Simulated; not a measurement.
# B3SiHBr at 4 levels of theory: results, times and hardware

B3SiHBr has 6 atoms, and is taken here as neutral and with spin multiplicity 2. A run at the CCSD(T)/def2-SVP level (97 basis functions) needed 35 s, on 2 threads of an Arm Neoverse V1. Every run below took under a minute.

Neighbour distances: B–Br 1.86 Å, B–Si 1.88 to 2.16 Å, B–B 1.54 to 1.76 Å, B–H 1.20 Å. Single points, run with an electronic-structure code. Settings: unrestricted. Hardware for each run: 2 threads of an Arm Neoverse V1.

| Method | Basis | Energy (hartree) | Correlation energy (hartree) | Dipole (D) | Wall time | Notes |
| --- | --- | --- | --- | --- | --- | --- |
| PBE0 | def2-TZVPD (220 functions) | −2938.21998 | – | 0.72 | 24 s | also forces |
| MP2 | def2-TZVPP (197 functions) | −2936.56476 | −0.65585 | – | 20 s | 17 frozen orbitals |
| CCSD(T) | def2-SVP (97 functions) | −2936.02555 | −0.61116 | – | 35 s | 17 frozen orbitals |

No ratio to PBE0/def2-TZVPD is drawn for MP2/def2-TZVPP or CCSD(T)/def2-SVP, since the runs differ in settings.

Another geometry was used too. Neighbour distances: B–Br 1.92 Å, B–Si 1.86 to 1.99 Å, B–B 1.51 to 1.88 Å, B–H 1.17 Å. Single point, computed with an electronic-structure code. Settings: def2-SVP (97 functions); unrestricted; no search from other starts. r²SCAN-D4 took 6.0 s on 2 threads of an Arm Neoverse V1. Result: energy −2938.14661 hartree.

The CCSD(T)/def2-SVP run was launched with `dft run input.yaml --threads 2 --pin off --max-ram 4350MiB --events-out events.jsonl --progress --plain --runs-dir runs`.

Times are wall-clock times, each measured once on a shared host, where other jobs can slow it. The times of the program are those of a development build of December 2026. Unless noted, its times include a search for a lower state from other starts. The results hold for the settings shown, and need not be converged.
